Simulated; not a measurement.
# What PBE and r²SCAN cost for Te2O3

The system is a crystal of composition Te2O3. A run at the r²SCAN level (10 atoms, 6×6×6 k mesh) took 31 s, on 1 thread of an Arm Neoverse V2.

Starting cell: 10 atoms, space group I-43m, edges of 6.433 Å, angles of 109.5°, 20.50 Å³ per atom. Relaxation of cell and atoms, run with an electronic-structure code. Further output: fields on a grid. Settings: plane waves to 420 eV with PAW; a 6×6×6 k mesh; no spin polarisation. PBE took 2.2 min on 1 thread of an Arm Neoverse V2. Result: relaxed volume 21.26 Å³/atom, no gap.

Another cell: 10 atoms, space group I-43m, edges of 6.512 Å, angles of 109.5°, 21.26 Å³ per atom. Single point with forces and stress, run with an electronic-structure code. Settings: plane waves to 500 eV with PAW; a 6×6×6 k mesh; no spin polarisation. r²SCAN took 31 s on 1 thread of an Arm Neoverse V2. Result: no gap, pressure −3.3 GPa, largest force 0.535 eV/Å.

The forces show that the atoms are well away from equilibrium.

The r²SCAN run was launched with `dft run input.yaml --threads 1 --pin off --max-ram 2560MiB --backend cpu --events-out ev --progress --plain --runs-dir out`.

Each time is the wall time of a single run on a shared host, where other jobs can slow it. The program was a development build of December 2026, and later builds may differ in speed. Results belong to these settings; their convergence is not shown here.
